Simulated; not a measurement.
What HF and CCSD cost for C2H5NSeSi

C2H5NSeSi has 10 atoms, and is taken here with a charge of −1 and with spin multiplicity 2. A run at the CCSD/6-31G* level (102 basis functions) needed 1.7 min, on 4 threads of an Arm Neoverse V1. Every run below took under ten minutes.

Neighbour distances include: C–Se 1.73 Å, Si–C 1.90 Å, C–N 1.17 to 1.40 Å, Si–H 1.48 to 1.49 Å. Single points, computed with an electronic-structure code. Each run used 4 threads of an Arm Neoverse V1.

Method  Basis                        Energy (hartree)  Correlation energy (hartree)  Wall time  Notes
HF      aug-pcseg-2 (362 functions)  −2844.59031       –                             5.8 min    unrestricted; scalar-relativistic
CCSD    6-31G* (102 functions)       −2822.22449       −0.79598                      1.7 min    17 frozen orbitals; restricted open-shell; no search from other starts

No ratio is drawn from the two times, since the runs differ in settings. The T1 diagnostic reaches 0.069, so coupled cluster is less dependable here than usual.

The CCSD/6-31G* run was launched with:
    dft run in.yaml --threads 4 --pin off --events-out ev --progress --plain --max-ram 10444MiB

Each time is the wall time of a single run on a host shared with other jobs, which makes it rough. The program was a development build of December 2026, and later builds may differ in speed. Unless noted, its times include a search for a lower state from other starts. The results hold for the settings shown, and need not be converged.
